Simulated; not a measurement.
# BSi2H5O at 4 levels of theory: results, times and hardware

BSi2H5O (SMILES O=B[SiH2][SiH3]) has 9 atoms, and is taken here as neutral and with spin multiplicity 1. A run at the CCSD(T)/def2-SVP level (89 basis functions) needed 3.0 s, on 2 threads of an Arm Neoverse V1. Every run below took under ten seconds.

Neighbour distances: Si–Si 2.35 Å, B–Si 1.99 Å, B–O 1.20 Å, Si–H 1.49 Å. Single points, run with an electronic-structure code. Hardware for each run: 2 threads of an Arm Neoverse V1.

| Method | Basis | Energy (hartree) | Correlation energy (hartree) | HOMO–LUMO gap (eV) | Dipole (D) | Wall time | Notes |
| --- | --- | --- | --- | --- | --- | --- | --- |
| PBE0 | def2-TZVPD (208 functions) | −681.79633 | – | 7.78 | 3.57 | 6.6 s | also forces |
| MP2 | def2-TZVPP (216 functions) | −681.00029 | −0.57231 | – | – | 3.6 s | 12 frozen orbitals |
| CCSD(T) | def2-SVP (89 functions) | −680.63123 | −0.52744 | – | – | 3.0 s | 12 frozen orbitals |

No ratio to PBE0/def2-TZVPD is drawn for MP2/def2-TZVPP or CCSD(T)/def2-SVP, since the runs differ in settings.

Another geometry was used too. Neighbour distances: Si–Si 2.32 Å, B–Si 1.94 Å, B–O 1.19 Å, Si–H 1.46 to 1.48 Å. Single point, run with an electronic-structure code. Settings: def2-SVP (89 functions); no search from other starts. r²SCAN-D4 took 1.4 s on 2 threads of an Arm Neoverse V1. Result: energy −681.73037 hartree.

The CCSD(T)/def2-SVP run was launched with `dft run input.yaml --threads 2 --pin off --max-ram 4350MiB --events-out events.jsonl --progress --plain --runs-dir runs`.

Times are wall-clock times, each measured once on a host shared with other jobs, which makes it rough. The times of the program are those of a development build of December 2026. Unless noted, its times include a search for a lower state from other starts. The results hold for the settings shown, and need not be converged.
